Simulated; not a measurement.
CoCl at 11 levels of theory: results, times and hardware

CoCl has 2 atoms, and is taken here as neutral and with spin multiplicity 5, which need not be its ground state. A run at the CCSD(T)/def2-QZVPP level (170 basis functions) took 39 s, on one NVIDIA H100 GPU and 2 threads of an AMD EPYC 7R13 (Zen 3). Every run below took under five minutes.

Neighbour distances: Co–Cl 2.17 Å. Single points, run with an electronic-structure code. Settings: unrestricted.

Method    Basis                       Energy (hartree)  Correlation energy (hartree)  Wall time  Hardware                                            Notes
BLYP      def2-SVP (49 functions)     −1842.68689       –                             25 s       1 thread, AMD EPYC
PBE       def2-SVP (49 functions)     −1842.18576       –                             36 s       1 thread, AMD EPYC
r²SCAN    def2-SVP (49 functions)     −1842.58508       –                             39 s       1 thread, AMD EPYC
HF        def2-SVP (49 functions)     −1840.62189       –                             21 s       1 thread, AMD EPYC
B3LYP     def2-SVP (49 functions)     −1842.67695       –                             15 s       1 thread, AMD EPYC
PBE0      def2-SVP (49 functions)     −1842.24847       –                             37 s       1 thread, AMD EPYC
ωB97M-V   def2-SVP (49 functions)     −1842.52605       –                             48 s       1 thread, AMD EPYC
B2PLYP    def2-SVP (49 functions)     −1842.16827       –                             51 s       1 thread, AMD EPYC                                  14 frozen orbitals
RPA@PBE   def2-SVP (49 functions)     −1841.03632       −0.50409                      29 s       1 thread, AMD EPYC                                  14 frozen orbitals
CCSD(T)   def2-SVP (49 functions)     −1840.91024       −0.28835                      2.2 min    1 thread, AMD EPYC                                  14 frozen orbitals
CCSD(T)   def2-QZVPP (170 functions)  −1841.50700       −0.49074                      39 s       1 × NVIDIA H100 + 2 threads, AMD EPYC 7R13 (Zen 3)  14 frozen orbitals
CCSDT(Q)  def2-SVP (49 functions)     −1840.91128       −0.28938                      4.5 min    1 thread, AMD EPYC                                  14 frozen orbitals

No ratio to PBE/def2-SVP is drawn for the higher levels, because of different hardware or settings or searches for a lower state. CCSDT(Q)/def2-SVP lies 1.04 millihartree below CCSD(T)/def2-SVP. A busy host probably lengthened the run of HF/def2-SVP.

The CCSD(T)/def2-QZVPP run was launched with:
    dft run in.yaml --threads 2 --pin off --events-out ev --progress --plain --max-ram 15360MiB --backend cuda --devices 0, --max-vram 18GiB

Times are wall-clock times, each measured once on a host shared with other jobs, which makes it rough. Other jobs may have used the GPU too. The times of the program are those of a development build of December 2026. Unless noted, its times include a search for a lower state from other starts. The results hold for the settings shown, and need not be converged.
